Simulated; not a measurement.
# CH2AlPTe: results and run times by method

CH2AlPTe (SMILES P#[C][AlH][TeH]) has 6 atoms, and is taken here as neutral and with spin multiplicity 1. A run at the r²SCAN-D4/def2-SVP level (86 basis functions) needed 4.2 s, on 1 thread of an Intel Xeon at 2.5 GHz (Skylake/Cascade Lake). Every run below took under ten seconds.

Neighbour distances include: Al–Te 2.52 Å, C–P 1.57 Å, Al–C 1.94 Å, Te–H 1.65 Å. Single points, run with an electronic-structure code. Each one ran with 1 thread of an Intel Xeon at 2.5 GHz (Skylake/Cascade Lake).
- r²SCAN-D4 (def2-SVP, 86 functions; no search from other starts; core potential): 4.2 s; energy −890.90117 hartree
- HF (STO-3G, 52 functions): 1.5 s; energy −7161.59533 hartree

No cost ratio is given, since the runs differ in settings.

The r²SCAN-D4/def2-SVP run was launched with `dft run input.yaml --threads 1 --pin off --max-ram 2610MiB --events-out events.jsonl --progress --plain --runs-dir runs`.

Times are wall-clock times, each measured once on a shared host, where other jobs can slow it. The program was a development build of December 2026, and later builds may differ in speed. Unless noted, its times include a search for a lower state from other starts. The results hold for the settings shown, and need not be converged.
